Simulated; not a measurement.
# How long does CCSD(T) take for CH4BBrO?

CH4BBrO (SMILES CB(O)Br) has 8 atoms, and is taken here as neutral and with spin multiplicity 3, which need not be its ground state. A run at the CCSD(T)/cc-pVDZ level (89 basis functions) needed 4.9 min, on 1 thread of an Arm Neoverse V1. Every run below took under ten minutes.

Neighbour distances include: B–Br 1.96 Å, B–O 1.34 Å, B–C 1.55 Å, O–H 0.96 Å. Single points, run with an electronic-structure code. Settings: cc-pVDZ (89 functions); unrestricted. Each run used 1 thread of an Arm Neoverse V1.

| Method | Energy (hartree) | Correlation energy (hartree) | Wall time | Notes |
| --- | --- | --- | --- | --- |
| BLYP | −2714.55216 | – | 41 s |  |
| revPBE | −2714.32163 | – | 40 s |  |
| r²SCAN | −2714.49058 | – | 96 s |  |
| HF | −2711.99020 | – | 32 s |  |
| B3LYP | −2714.60770 | – | 62 s |  |
| CAM-B3LYP | −2714.62397 | – | 83 s |  |
| PBE0 | −2714.11506 | – | 69 s |  |
| MP2 | −2712.51582 | −0.52562 | 39 s | 12 frozen orbitals |
| CCSD(T) | −2712.57367 | −0.58347 | 4.9 min | 12 frozen orbitals |

No ratio to BLYP is drawn for the higher levels, because of different settings or searches for a lower state. MP2 gives 90 % of the correlation energy of CCSD(T).

The CCSD(T) run was launched with `dft run input.yaml --threads 1 --pin off --max-ram 2610MiB --events-out events.jsonl --progress --plain --runs-dir runs`.

Each time is the wall time of a single run on a host shared with other jobs, which makes it rough. The times of the program are those of a development build of December 2026. Unless noted, its times include a search for a lower state from other starts. Results belong to these settings; their convergence is not shown here.
